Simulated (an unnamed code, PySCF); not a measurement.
# What r²SCAN cost for C3H3FN2S

C3H3FN2S (SMILES FCc1cnsn1) has 10 atoms, and is taken here as neutral and with spin multiplicity 1.

Neighbour distances include: N–S 1.62 Å, C–F 1.37 Å, C–N 1.31 to 1.32 Å, C–C 1.41 to 1.49 Å. Single points, run with the unnamed code. Each run used 2 threads of an Intel Xeon at 2.7 GHz.

| Method | Basis | Energy (hartree) | Wall time | Notes |
| --- | --- | --- | --- | --- |
| r²SCAN-D4 | def2-SVP (117 functions) | −723.06791 | 1.9 s | no search from other starts |
| HF | STO-3G (42 functions) | −712.61090 | 0.37 s |  |

No ratio is drawn from the two times, since the runs differ in settings.

Neighbour distances include: N–S 1.62 Å, C–F 1.37 Å, C–N 1.31 to 1.32 Å, C–C 1.41 to 1.49 Å. TDDFT calculation with polarisability, computed with PySCF 2.14.0 (with in-house routines). Settings: def2-SVPD (174 functions); density fitting; PBE0 (6 singlets and 2 triplets). Result: lowest singlet excitation 5.04 eV, HOMO–LUMO gap 6.24 eV.

The r²SCAN-D4/def2-SVP run was launched with `dft run input.yaml --threads 2 --pin off --max-ram 4350MiB --events-out events.jsonl --progress --plain --runs-dir runs`.

Each time is the wall time of a single run on a host shared with other jobs, which makes it rough. The times of the unnamed code are those of a development build of December 2026. Unless noted, its times include a search for a lower state from other starts. Results belong to these settings; their convergence is not shown here.
